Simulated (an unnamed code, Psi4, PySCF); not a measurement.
H2O2 at 19 levels of theory: results, times and hardware

H2O2 has 4 atoms, and is taken here with a charge of +1 and with spin multiplicity 2.

Neighbour distances: O–O 1.43 Å, O–H 0.96 Å. Single points, computed with the unnamed code. Settings: unrestricted. Hardware for each run: 1 thread of an Arm Neoverse V2.

Method   Basis                      Energy (hartree)  Correlation energy (hartree)  Wall time  Notes
PBE      def2-TZVPP (90 functions)  −151.05743        –                             6.3 s
SVWN5    def2-TZVPP (90 functions)  −150.12223        –                             2.4 s
r²SCAN   def2-TZVPP (90 functions)  −151.12894        –                             8.4 s
HF       def2-TZVPP (90 functions)  −150.45690        –                             2.8 s
HSE06    def2-TZVPP (90 functions)  −151.03185        –                             5.7 s
PBE0     def2-TZVPP (90 functions)  −151.03796        –                             5.4 s
ωB97M-V  def2-TZVPP (90 functions)  −151.14793        –                             41 s
B2PLYP   def2-TZVPP (90 functions)  −151.09571        –                             9.9 s      2 frozen orbitals
MP2      def2-TZVPP (90 functions)  −150.88702        −0.43012                      2.9 s      2 frozen orbitals
RPA@PBE  def2-TZVPP (90 functions)  −151.16004        −0.75155                      10 s       2 frozen orbitals
BCCD(T)  def2-TZVPP (90 functions)  −150.94435        −0.48745                      61 s       2 frozen orbitals
full CI  STO-3G (12 functions)      −148.59034        –                             0.26 s     2 frozen orbitals

No ratio to PBE/def2-TZVPP is drawn for the higher levels, because of different settings or searches for a lower state. MP2/def2-TZVPP gives 88 % of the correlation energy of BCCD(T)/def2-TZVPP.

Another geometry was used too. Neighbour distances: O–O 1.44 Å, O–H 0.96 Å. Single points, computed with the unnamed code. Settings: cc-pVTZ (88 functions); unrestricted. Each one ran with one NVIDIA H100 GPU and 2 threads of an AMD EPYC 7R13 (Zen 3).

Method   Energy (hartree)  Correlation energy (hartree)  Wall time  Notes
PBE      −151.07560        –                             2.2 s
r²SCAN   −151.14910        –                             2.4 s
PBE0     −151.05628        –                             2.5 s
B2PLYP   −151.12277        –                             2.8 s      2 frozen orbitals
RPA@PBE  −151.18044        −0.75249                      1.5 s      2 frozen orbitals

No ratio to PBE is drawn for the higher levels, because of searches for a lower state.

Neighbour distances: O–O 1.43 Å, O–H 0.96 Å. Single points, computed with Psi4 1.11. Settings: def2-TZVPP (90 functions); unrestricted.

Method   Energy (hartree)  Correlation energy (hartree)  Hardware                         Notes
revPBE   −151.17115        –                             1 thread, AMD EPYC 7B13 (Zen 3)  also forces
TPSS     −151.22664        –                             1 thread, AMD EPYC 7B13 (Zen 3)  also forces
HF       −150.43511        –                             1 thread, AMD EPYC 7R43 (Zen 3)  also forces
BHLYP    −151.10736        –                             1 thread, AMD EPYC 7B13 (Zen 3)  also forces
B2PLYP   −151.10277        –                             1 thread, AMD EPYC 7R43 (Zen 3)  2 frozen orbitals; density fitting for correlation
MP2      −150.92044        −0.48533                      1 thread, AMD EPYC 7R43 (Zen 3)  2 frozen orbitals
MP3      −150.91562        −0.48051                      1 thread, AMD EPYC 7R43 (Zen 3)  2 frozen orbitals
CCSD(T)  −150.94449        −0.50938                      1 thread, AMD EPYC 7R43 (Zen 3)  2 frozen orbitals

MP2 gives 95 % of the correlation energy of CCSD(T).

Another geometry was used too. Neighbour distances: O–O 1.28 Å, O–H 1.00 Å. Single points, run with PySCF 2.14.0 (with in-house routines). Settings: unrestricted.

Method         Basis                            Energy (hartree)  Correlation energy (hartree)  Hardware                   Notes
PBE-D3(BJ)     ma-def2-TZVP (82 functions)      −151.08958        –                             1 thread, Arm Neoverse V2  density fitting
r²SCAN-D3(BJ)  ma-def2-TZVP (82 functions)      −151.16375        –                             1 thread, Arm Neoverse V2  density fitting
HF             jun-cc-pV(T+d)Z (106 functions)  −150.48626        –                             1 thread, Arm Neoverse V1  density fitting
HSE06          ma-def2-TZVP (82 functions)      −151.09088        –                             1 thread, Arm Neoverse V2  density fitting
MP2            jun-cc-pV(T+d)Z (106 functions)  −150.95318        −0.46686                      1 thread, Arm Neoverse V1  2 frozen orbitals
CCSD(T)        jun-cc-pV(T+d)Z (106 functions)  −150.97915        −0.49283                      1 thread, Arm Neoverse V1  2 frozen orbitals

No ratio to PBE-D3(BJ)/ma-def2-TZVP is drawn for the higher levels, because of different hardware or settings or a very short run. MP2/jun-cc-pV(T+d)Z gives 95 % of the correlation energy of CCSD(T)/jun-cc-pV(T+d)Z.

The CCSD(T)/def2-TZVPP run was launched with:
    python run.py

Each time is the wall time of a single run on a shared host, where other jobs can slow it. Other jobs may have used the GPU too. The times of the unnamed code are those of a development build of December 2026. Unless noted, its times include a search for a lower state from other starts. Results belong to these settings; their convergence is not shown here.
